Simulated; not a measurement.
Ga15PO24: results and run times by method

The system is a supercell of composition Ga15PO24. A run at the HSE06 level (40 atoms, 1×1×1 shifted k mesh) needed 35 s, on 8 threads of an Intel Xeon Platinum 8488C (Sapphire Rapids), building on an earlier run. Every run below took under a minute.

Cell: 40 atoms, edges of 5.399, 10.798 and 10.798 Å, angles of 55.9°, 10.06 Å³ per atom. Single points with forces, run with an electronic-structure code. Settings: a 1×1×1 shifted k mesh; no spin polarisation. Each run used 8 threads of an Intel Xeon Platinum 8488C (Sapphire Rapids).

Method  Basis                         Gap (eV)  Largest force (eV/Å)  Wall time  Notes
PBE     PAW (an earlier set), 550 eV  1.57      0.014                 5.3 s
r²SCAN  PAW (an earlier set), 500 eV  1.87      0.558                 5.6 s
HSE06   PAW (an earlier set), 420 eV  2.69      0.711                 35 s       started from an earlier run; also populations and analysis of states

No ratio to PBE is drawn for r²SCAN or HSE06, since the runs differ in settings. At one k point in this cell, the results of HSE06 may be off.

The HSE06 run was launched with:
    dft run input.yaml --threads 8 --pin off --max-ram 19783MiB --backend cpu --events-out ev --progress --plain --runs-dir out

Each time is the wall time of a single run on a host shared with other jobs, which makes it rough. The program was a development build of December 2026, and later builds may differ in speed. Gaps lie between the cell's highest filled and lowest empty level on the k mesh. The 1×1×1 mesh is coarse, and a denser one would cost more. Results belong to these settings; their convergence is not shown here.
